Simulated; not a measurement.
CuAsH4O at 11 levels of theory: results, times and hardware

CuAsH4O has 7 atoms, and is taken here as neutral and with spin multiplicity 1. A run at the CCSD(T)/def2-TZVPP level (199 basis functions) needed 81 s, on 4 threads of an Arm Neoverse V2, building on an earlier run. Every run below took under five minutes.

Neighbour distances: Cu–As 2.24 Å, Cu–O 1.79 Å, As–H 1.52 Å, O–H 0.97 Å. Single points, computed with an electronic-structure code. Settings: no search from other starts. Hardware for each run: 4 threads of an Arm Neoverse V2.

Method     Basis                       Energy (hartree)  Correlation energy (hartree)  HOMO–LUMO gap (eV)  Wall time  Notes
LDA        def2-TZVP (148 functions)   −3947.47015       –                             3.36                0.75 s     started from an earlier run
BLYP-D4    def2-TZVP (148 functions)   −3954.21986       –                             3.31                1.3 s      started from an earlier run
r²SCAN-D4  def2-TZVP (148 functions)   −3954.02194       –                             3.70                2.8 s      started from an earlier run
HF         6-31G (71 functions)        −3949.59974       –                             10.94               0.45 s
BHLYP-D4   def2-TZVP (148 functions)   −3953.95121       –                             7.69                2.2 s      started from an earlier run
PBE0-D4    def2-TZVP (148 functions)   −3953.47648       –                             5.50                2.0 s      started from an earlier run
ωB97M-V    def2-TZVP (148 functions)   −3953.82032       –                             9.56                6.5 s      started from an earlier run
PBE-QIDH   def2-TZVP (148 functions)   −3952.85468       –                             –                   3.2 s      19 frozen orbitals; started from an earlier run
MP2        def2-TZVP (148 functions)   −3951.33531       −0.99460                      –                   1.5 s      19 frozen orbitals; started from an earlier run
RPA@PBE    def2-TZVP (148 functions)   −3951.63886       −1.38675                      –                   2.5 s      19 frozen orbitals; started from an earlier run
CCSD(T)    def2-TZVPP (199 functions)  −3951.41117       −1.06574                      –                   81 s       19 frozen orbitals; started from an earlier run

No ratio to LDA/def2-TZVP is drawn for the higher levels, because of different settings or a start from an earlier run.

The CCSD(T)/def2-TZVPP run was launched with:
    dft run in.yaml --threads 4 --pin off --events-out ev --progress --plain --max-ram 3916MiB

Times are wall-clock times, each measured once on a host shared with other jobs, which makes it rough. The times of the program are those of a development build of December 2026. Results belong to these settings; their convergence is not shown here.
